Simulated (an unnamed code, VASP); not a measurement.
# The cost of calculations on SrBr2

The system is a crystal of composition SrBr2. A run at the HSE06 level (6 atoms, 2×2×4 k mesh) needed 40 s in the unnamed code, on 4 threads of an Arm Neoverse V2.

Cell: 6 atoms, space group P4_2/mnm, edges of 7.110, 7.110 and 4.666 Å, angles of 90°, 39.31 Å³ per atom. Single points with forces, stress and bands on a path, run with the unnamed code. Settings: no spin polarisation. Each one ran with 4 threads of an Arm Neoverse V2.
- PBE (plane waves to 420 eV with PAW; 4×4×6 mesh): 5.4 s; gap 4.45 eV, pressure 0.5 GPa, largest force 0.008 eV/Å
- r²SCAN (plane waves to 500 eV with PAW; 4×4×6 mesh; also fields on a grid): 7.9 s; gap 5.11 eV, pressure 0.0 GPa, largest force 0.001 eV/Å
- HSE06 (plane waves to 420 eV with PAW; 2×2×4 mesh): 40 s; gap 5.62 eV, pressure 0.2 GPa, largest force 0.022 eV/Å
- PBE0 (plane waves to 420 eV with PAW; 2×2×4 mesh): 40 s; gap 6.33 eV, pressure 0.2 GPa, largest force 0.024 eV/Å

No ratio to PBE is drawn for r²SCAN, HSE06 or PBE0, since the runs differ in settings.

Starting cell: 6 atoms, space group P4_2/mnm, edges of 7.012, 7.012 and 4.640 Å, angles of 90°, 38.03 Å³ per atom. Relaxation of cell and atoms, computed with VASP 6.6.1. Settings: plane waves to 550 eV with PAW (Br, Sr_sv); a 4×4×6 k mesh; no spin polarisation. r²SCAN+rVV10 result: relaxed volume 38.67 Å³/atom, gap 5.03 eV.

r²SCAN+rVV10 includes a first relaxation with PBE.

The HSE06 run was launched with `dft run input.yaml --threads 4 --pin off --max-ram 5529MiB --backend cpu --events-out ev --progress --plain --runs-dir out`.

Each time is the wall time of a single run on a host shared with other jobs, which makes it rough. The times of the unnamed code are those of a development build of December 2026. Gaps are read on the k mesh, which can miss the band edges. Results belong to these settings; their convergence is not shown here.
